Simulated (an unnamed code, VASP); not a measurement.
# RbBr: results and run times by method

The system is a crystal of composition RbBr. A run at the G₀W₀+BSE@PBE level (2 atoms, 4×4×4 k mesh) needed 44 s in VASP, with 4 MPI ranks on an Intel Xeon Platinum 8488C (Sapphire Rapids).

Cell: 2 atoms, space group Fm-3m, edges of 4.894 Å, angles of 60°, 41.45 Å³ per atom. Single points, computed with the unnamed code. Settings: no spin polarisation.

| Method | Basis | k mesh | Gap (eV) | Pressure (GPa) | Correlation energy (eV/atom) | Hardware | Notes |
| --- | --- | --- | --- | --- | --- | --- | --- |
| PBE | PAW, 420 eV | 4×4×4 | 4.29 | 0.5 | – | 4 threads, AMD EPYC 7R13 (Zen 3) | also forces, stress and fields on a grid |
| PBEsol | PAW, 420 eV | 4×4×4 | 4.15 | −0.4 | – | 4 threads, Arm Neoverse V2 | also forces, stress and fields on a grid |
| r²SCAN | PAW, 500 eV | 6×6×6 | 4.89 | 0.0 | – | 4 threads, Arm Neoverse V2 | also forces, stress and bands on a path |
| HF | PAW, 420 eV | 4×4×4 | 11.81 | 1.9 | – | 1 × NVIDIA H100 + 2 threads, AMD EPYC 7R13 (Zen 3) | also forces, stress and bands on a path |
| HSE06 | PAW, 420 eV | 4×4×4 | 5.44 | 0.3 | – | 4 threads, Arm Neoverse V2 | also forces, stress and fields on a grid |
| PBE0 | PAW, 420 eV | 4×4×4 | 6.16 | 0.3 | – | 2 threads, Arm Neoverse N1 | also forces, stress, bands on a path and fields on a grid |
| RPA@PBE | norm-conserving potentials, 630 eV | 4×4×4 | – | – | −11.225 | 1 × NVIDIA H100 + 2 threads, AMD EPYC 7R13 (Zen 3) | response to 315 eV, extrapolated |
| G₀W₀@HSE06 | PAW, 420 eV | 4×4×4 | 7.40 | – | – | 1 × NVIDIA H100 + 2 threads, AMD EPYC 7R13 (Zen 3) | 454 empty bands; screening to 180 eV; contour deformation |
| G₀W₀@PBE | PAW, 420 eV | 4×4×4 | 6.90 | – | – | 1 × NVIDIA H100 + 2 threads, AMD EPYC 7R13 (Zen 3) | 882 empty bands; screening to 260 eV; contour deformation |
| G₀W₀@r²SCAN | PAW, 500 eV | 4×4×4 | 7.18 | – | – | 1 × NVIDIA H100 + 2 threads, AMD EPYC 7R13 (Zen 3) | 614 empty bands; screening to 220 eV; contour deformation |

No ratio to PBE is drawn for the higher levels, since the runs differ in hardware or settings. The gap is 1.15 eV wider with HSE06 than with PBE. The 7.40 eV of G₀W₀@HSE06 is a quasiparticle gap; its starting point has 5.44 eV.

Another cell: 2 atoms, space group Fm-3m, edges of 4.847 Å, angles of 60°, 40.25 Å³ per atom. Single points, run with VASP 6.6.1. Settings: no spin polarisation.

| Method | Basis | k mesh | Gap (eV) | Lowest direct exciton (eV) | Pressure (GPa) | Wall time | Hardware | Notes |
| --- | --- | --- | --- | --- | --- | --- | --- | --- |
| PBEsol | PAW (Br, Rb_sv), 520 eV | 4×4×4 | 4.21 | – | 0.0 | 17 s | 1 × NVIDIA H100 + 1 MPI rank, AMD EPYC 7R13 (Zen 3) |  |
| r²SCAN | PAW (Br, Rb_sv), 520 eV | 4×4×4 | 4.97 | – | 0.5 | 32 s | 1 × NVIDIA H100 + 1 MPI rank, AMD EPYC 7R13 (Zen 3) |  |
| PBE0 | PAW (Br, Rb_sv), 520 eV | 4×4×4 | 6.25 | – | 0.7 | 4.9 min | 1 MPI rank, Intel Xeon Platinum 8488C (Sapphire Rapids) |  |
| G₀W₀@PBE | PAW (Br_GW, Rb_sv_GW), 300 eV | 3×3×3 | 6.79 | – | – | 16 s | 4 MPI ranks, Intel Xeon 6975P-C (Granite Rapids) | 188 bands; screening to 100 eV; PRECFOCK = Fast |
| G₀W₀+BSE@PBE | PAW (Br_GW, Rb_sv_GW), 220 eV | 4×4×4 | 6.51 | 5.39 | – | 44 s | 4 MPI ranks, Intel Xeon Platinum 8488C (Sapphire Rapids) | 40 bands; screening to 100 eV; BSE over 4 filled and 4 empty bands; PRECFOCK = Fast in GW |

No ratio to PBEsol is drawn for the higher levels, because of different hardware or settings or a GPU on a shared host. From PBEsol to PBE0 the gap goes from 4.21 to 6.25 eV. The 6.79 eV of G₀W₀@PBE is a quasiparticle gap; its starting point has 4.36 eV. The exciton of G₀W₀+BSE@PBE is to be compared with that run's direct quasiparticle gap of 6.51 eV. The times of r²SCAN and PBE0 include a first step with PBE, which took 15 s and 6.5 s. Of the 44 s for G₀W₀+BSE@PBE, the GW step itself took 24 s and the BSE step took 6.1 s.

Starting cell: 2 atoms, space group Fm-3m, edges of 4.894 Å, angles of 60°, 41.45 Å³ per atom. Relaxation of cell and atoms, computed with VASP 6.6.1. Settings: plane waves to 600 eV with PAW (Br, Rb_sv); a 4×4×4 k mesh; no spin polarisation. HSE06 took 23 min with 1 MPI rank on an Intel Xeon Platinum 8488C (Sapphire Rapids). Result: relaxed volume 42.43 Å³/atom, gap 5.38 eV.

The time of HSE06 includes a first step with PBE, which took 8.8 s.

Starting cell: 2 atoms, space group Fm-3m, edges of 4.847 Å, angles of 60°, 40.25 Å³ per atom. Relaxations of cell and atoms, run with VASP 6.6.1. Settings: plane waves to 600 eV with PAW (Br, Rb_sv); an 8×8×8 k mesh; no spin polarisation. Hardware for each run: 1 MPI rank on an Intel Xeon Platinum 8259CL (Cascade Lake).

| Method | Relaxed volume (Å³/atom) | Gap (eV) | Wall time |
| --- | --- | --- | --- |
| LDA | 37.23 | 4.16 | 62 s |
| r²SCAN | 41.55 | 4.89 | 7.3 min |

No ratio is drawn from the two times, because of possibly different numbers of steps. The cell relaxes to 41.55 Å³ per atom with r²SCAN, against 37.23 with LDA.

Each step of the G₀W₀+BSE@PBE run was launched with `mpirun -np 4 vasp_std > vasp.out`.

Each time is the wall time of a single run on a host shared with other jobs, which makes it rough. Other jobs may have used the GPU too. The unnamed code was a development build of December 2026. Gaps are read on the k mesh, which can miss the band edges. Results belong to these settings; their convergence is not shown here.
